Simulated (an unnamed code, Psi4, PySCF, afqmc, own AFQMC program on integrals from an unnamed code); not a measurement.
Timings for CH5Si: PBE, CCSD(T) and more

CH5Si (SMILES [CH2][SiH3]) has 7 atoms, and is taken here as neutral and with spin multiplicity 2. A run at the CCSD(T)/def2-TZVP level (98 basis functions) took 4.2 s in the unnamed code, on 2 threads of an Intel Xeon 6975P-C (Granite Rapids).

Neighbour distances: Si–C 1.84 Å, Si–H 1.49 Å, C–H 1.09 Å. Single points, run with the unnamed code. Settings: unrestricted.

Method    Basis                     Energy (hartree)  Correlation energy (hartree)  Wall time  Hardware                                        Notes
PBE       STO-3G (19 functions)     −326.46360        –                             2.0 s      1 thread, Arm Neoverse V1
SVWN5     STO-3G (19 functions)     −325.07560        –                             1.1 s      1 thread, Arm Neoverse V1
r²SCAN    STO-3G (19 functions)     −326.65140        –                             5.1 s      1 thread, Arm Neoverse V1
HF        STO-3G (19 functions)     −325.86161        –                             0.12 s     1 thread, Arm Neoverse V1
B3LYP     STO-3G (19 functions)     −326.70474        –                             2.1 s      1 thread, Arm Neoverse V1
PBE0      STO-3G (19 functions)     −326.52662        –                             2.0 s      1 thread, Arm Neoverse V1
ωB97M-V   STO-3G (19 functions)     −326.69256        –                             28 s       1 thread, Arm Neoverse V1
B2PLYP    STO-3G (19 functions)     −326.46963        –                             2.3 s      1 thread, Arm Neoverse V1                       6 frozen orbitals
MP2       STO-3G (19 functions)     −325.93893        −0.07731                      0.14 s     1 thread, Arm Neoverse V1                       6 frozen orbitals
RPA@PBE   STO-3G (19 functions)     −326.03200        −0.18274                      2.5 s      1 thread, Arm Neoverse V1                       6 frozen orbitals
CCSD(T)   STO-3G (19 functions)     −325.97583        −0.11422                      0.24 s     1 thread, Arm Neoverse V1                       6 frozen orbitals
CCSD(T)   def2-TZVP (98 functions)  −330.00421        −0.31352                      4.2 s      2 threads, Intel Xeon 6975P-C (Granite Rapids)  6 frozen orbitals
CCSDT     STO-3G (19 functions)     −325.97615        −0.11454                      0.80 s     1 thread, Arm Neoverse V1                       6 frozen orbitals
CCSDT(Q)  STO-3G (19 functions)     −325.97619        −0.11458                      1.1 s      1 thread, Arm Neoverse V1                       6 frozen orbitals
CCSDTQ    STO-3G (19 functions)     −325.97620        −0.11459                      37 s       1 thread, Arm Neoverse V1                       6 frozen orbitals
full CI   STO-3G (19 functions)     −325.97618        –                             24 s       1 thread, Arm Neoverse V1                       6 frozen orbitals

No ratio to PBE/STO-3G is drawn for the higher levels, because of different hardware or settings or searches for a lower state. CCSDTQ/STO-3G lies 0.37 millihartree below CCSD(T)/STO-3G.

The geometry is the same as above. Single points, computed with PySCF 2.14.0. Settings: STO-3G (19 functions); unrestricted. Each one ran with 1 thread of an Arm Neoverse V1.

Method   Energy (hartree)  Correlation energy (hartree)  Dipole (D)  Notes
PBE      −326.46360        –                             0.14
r²SCAN   −326.65140        –                             0.15
PBE0     −326.52662        –                             0.14
B2PLYP   −326.46963        –                             –           6 frozen orbitals
MP2      −325.93893        −0.07731                      –           6 frozen orbitals
CISD     −325.96882        −0.10721                      –           6 frozen orbitals
CCSD(T)  −325.97583        −0.11422                      –           6 frozen orbitals
CCSDT    −325.97615        −0.11454                      –           6 frozen orbitals

CCSDT lies 0.32 millihartree below CCSD(T).

Another geometry was used too. Neighbour distances: Si–C 1.84 Å, Si–H 1.49 Å, C–H 1.08 to 1.09 Å. The geometry need not be a minimum. Single point, computed with afqmc (an in-house AFQMC program). Settings: 6-31G (32 functions); unrestricted; 13 correlated electrons; integrals made beforehand. AFQMC/HF (phaseless, with the HF trial state; statistical error 1.27 millihartree) result: energy −329.74455 hartree.

Neighbour distances: Si–C 1.84 Å, Si–H 1.49 Å, C–H 1.09 Å. Single points, computed with Psi4 1.11. Settings: def2-TZVP (98 functions); unrestricted.

Method      Energy (hartree)  Correlation energy (hartree)  Dipole (D)  Notes
ωB97X-V     −330.49877        –                             0.72
DSD-PBEP86  −330.18504        –                             –           6 frozen orbitals; density fitting for correlation
MP2         −329.95217        −0.26148                      –           6 frozen orbitals
MP3         −329.98896        −0.29827                      –           6 frozen orbitals

No ratio to ωB97X-V is drawn for DSD-PBEP86, MP2 or MP3, since the runs differ in hardware or settings.

The CCSD(T)/def2-TZVP run was launched with:
    dft run input.yaml --threads 2 --pin off --max-ram 4350MiB --events-out events.jsonl --progress --plain --runs-dir runs

Each time is the wall time of a single run on a shared host, where other jobs can slow it. The unnamed code was a development build of December 2026, and later builds may differ in speed. Unless noted, its times include a search for a lower state from other starts. The results hold for the settings shown, and need not be converged.
